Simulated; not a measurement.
How long does CCSD(T) take for C2H8Al2Cl2?

C2H8Al2Cl2 has 14 atoms, and is taken here with a charge of +1 and with spin multiplicity 2. A run at the CCSD(T)/def2-TZVPP level (342 basis functions) took 40 s, on one NVIDIA H100 GPU and 2 threads of an AMD EPYC 7R13 (Zen 3). Every run below took under a minute.

Neighbour distances: Al–Cl 2.31 Å, Al–C 1.94 Å, Al–H 1.58 Å, C–H 1.09 Å. Single points, run with an electronic-structure code. Settings: unrestricted. Hardware for each run: one NVIDIA H100 GPU and 2 threads of an AMD EPYC 7R13 (Zen 3).

Method     Basis                       Energy (hartree)  Correlation energy (hartree)  Wall time  Notes
PBE-D4     def2-TZVPP (342 functions)  −1485.44446       –                             4.0 s
r²SCAN-D4  def2-TZVPP (342 functions)  −1486.04469       –                             5.5 s
B3LYP-D4   def2-TZVPP (342 functions)  −1486.29601       –                             3.5 s
PBE0-D4    def2-TZVPP (342 functions)  −1485.56673       –                             3.4 s
ωB97M-V    def2-TZVPP (342 functions)  −1486.03898       –                             9.5 s
B2PLYP     def2-TZVPP (342 functions)  −1485.60799       –                             9.0 s      22 frozen orbitals
MP2        def2-QZVPP (634 functions)  −1484.12688       −0.94804                      10 s       22 frozen orbitals
CCSD(T)    def2-TZVPP (342 functions)  −1484.13651       −1.00219                      40 s       22 frozen orbitals

No ratio to PBE-D4/def2-TZVPP is drawn for the higher levels, because of different settings or searches for a lower state.

The CCSD(T)/def2-TZVPP run was launched with:
    dft run in.yaml --threads 2 --pin off --events-out ev --progress --plain --max-ram 31744MiB --backend cuda --devices 0, --max-vram 18GiB

Each time is the wall time of a single run on a shared host, where other jobs can slow it. Other jobs may have used the GPU too. The times of the program are those of a development build of December 2026. Unless noted, its times include a search for a lower state from other starts. Results belong to these settings; their convergence is not shown here.
